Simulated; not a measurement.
# How long does HSE06 take for Mo24Te47?

The system is a supercell of composition Mo24Te47 with a charge of −1 per cell. A run at the HSE06 level (71 atoms, 1×1×1 shifted k mesh) took 3.7 min, on one NVIDIA H100 GPU and 4 threads of an AMD EPYC 7R13 (Zen 3), building on an earlier run.

Cell: 71 atoms, edges of 12.031, 12.031 and 13.773 Å, angles of 90°, 90° and 120°, 24.32 Å³ per atom. Single points with forces, computed with an electronic-structure code. Settings: spin-polarised; total moment held. Each one ran with one NVIDIA H100 GPU and 4 threads of an AMD EPYC 7R13 (Zen 3).

| Method | Basis | k mesh | Gap (eV) | Largest force (eV/Å) | Net moment (μB) | Wall time | Notes |
| --- | --- | --- | --- | --- | --- | --- | --- |
| PBE | PAW (an earlier set), 420 eV | 2×2×2 shifted | 0.17 | 0.065 | 1.00 | 46 s | started from an earlier run; also populations, field gradients and analysis of states |
| r²SCAN | PAW (an earlier set), 500 eV | 2×2×2 shifted | 0.39 | 0.286 | 1.00 | 53 s |  |
| HSE06 | PAW (an earlier set), 420 eV | 1×1×1 shifted | – | 0.589 | – | 3.7 min | started from an earlier run; also populations, field gradients and analysis of states |

No ratio to PBE is drawn for r²SCAN or HSE06, since the runs differ in settings. At one k point in this cell, the results of HSE06 may be off.

Times are wall-clock times, each measured once on a shared host, where other jobs can slow it. Other jobs may have used the GPU too. The times of the program are those of a development build of December 2026. With spin, its times can include a search for a lower state. Gaps lie between the cell's highest filled and lowest empty level on the k mesh. The results hold for the settings shown, and need not be converged.
